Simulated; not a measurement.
# Li16Te3Se5: results and run times by method

The system is a periodic cell of composition Li16Te3Se5. A run at the HSE06 level (96 atoms, 1×1×1 k mesh) needed 35 s, on one NVIDIA GB200 GPU and 8 threads of an Arm Neoverse V2.

Cell: 96 atoms, space group P1, edges of 12.275 Å, angles of 90°, 19.27 Å³ per atom. Single point with forces, populations and analysis of states, computed with an electronic-structure code. Settings: plane waves to 420 eV with PAW; a 1×1×1 k mesh; no spin polarisation. HSE06 took 35 s on one NVIDIA GB200 GPU and 8 threads of an Arm Neoverse V2. Result: gap 3.34 eV, largest force 0.026 eV/Å.

Starting cell: 96 atoms, space group P1, edges of 12.271 Å, angles of 90°, 19.24 Å³ per atom. Relaxation of the atoms and part of the cell, computed with an electronic-structure code. Further output: populations. Settings: plane waves to 420 eV with PAW; a 1×1×1 shifted k mesh; no spin polarisation; symmetry off. PBEsol took 5.6 s on one NVIDIA GB200 GPU and 8 threads of an Arm Neoverse V2. Result: relaxed volume 19.27 Å³/atom, gap 2.98 eV.

The HSE06 run was launched with `dft run in.yaml --threads 8 --pin off --max-ram 118750MiB --runs-dir r --events-out ev --progress --plain --backend cuda --devices 0, --max-vram 170GiB`.

Times are wall-clock times, each measured once on a shared host, where other jobs can slow it. Other jobs may have used the GPU too. The times of the program are those of a development build of December 2026. Gaps are read on the k mesh, which can miss the band edges. Results belong to these settings; their convergence is not shown here.
